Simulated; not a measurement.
# What r²SCAN and CCSD(T) cost for C4H10OSi

C4H10OSi (SMILES CC1CC([SiH3])O1) has 16 atoms, and is taken here as neutral and with spin multiplicity 1. A run at the CCSD(T)/def2-SVP level (138 basis functions) took 11 s, on 2 threads of an Intel Xeon 6975P-C (Granite Rapids).

Neighbour distances include: Si–C 1.90 Å, C–O 1.45 Å, C–C 1.51 to 1.54 Å, Si–H 1.49 to 1.50 Å. Single points, computed with an electronic-structure code. Each run used 2 threads of an Intel Xeon 6975P-C (Granite Rapids).

| Method | Basis | Energy (hartree) | Correlation energy (hartree) | Wall time | Notes |
| --- | --- | --- | --- | --- | --- |
| MP2 | def2-TZVPP (337 functions) | −522.18478 | −1.04405 | 8.1 s | 10 frozen orbitals |
| CCSD(T) | def2-SVP (138 functions) | −521.72056 | −0.94440 | 11 s | 10 frozen orbitals |

No ratio is drawn from the two times, since the runs differ in settings.

Another geometry was used too. Neighbour distances include: Si–C 1.90 Å, C–O 1.43 to 1.45 Å, C–C 1.52 to 1.53 Å, Si–H 1.46 to 1.47 Å. Single point, computed with an electronic-structure code. Settings: def2-SVP (138 functions); no search from other starts. r²SCAN-D4 took 1.3 s on 2 threads of an Intel Xeon 6975P-C (Granite Rapids). Result: energy −522.68199 hartree, HOMO–LUMO gap 6.12 eV.

The CCSD(T)/def2-SVP run was launched with `dft run input.yaml --threads 2 --pin off --max-ram 5220MiB --events-out events.jsonl --progress --plain --runs-dir runs`.

Each time is the wall time of a single run on a host shared with other jobs, which makes it rough. The program was a development build of December 2026, and later builds may differ in speed. Unless noted, its times include a search for a lower state from other starts. The results hold for the settings shown, and need not be converged.
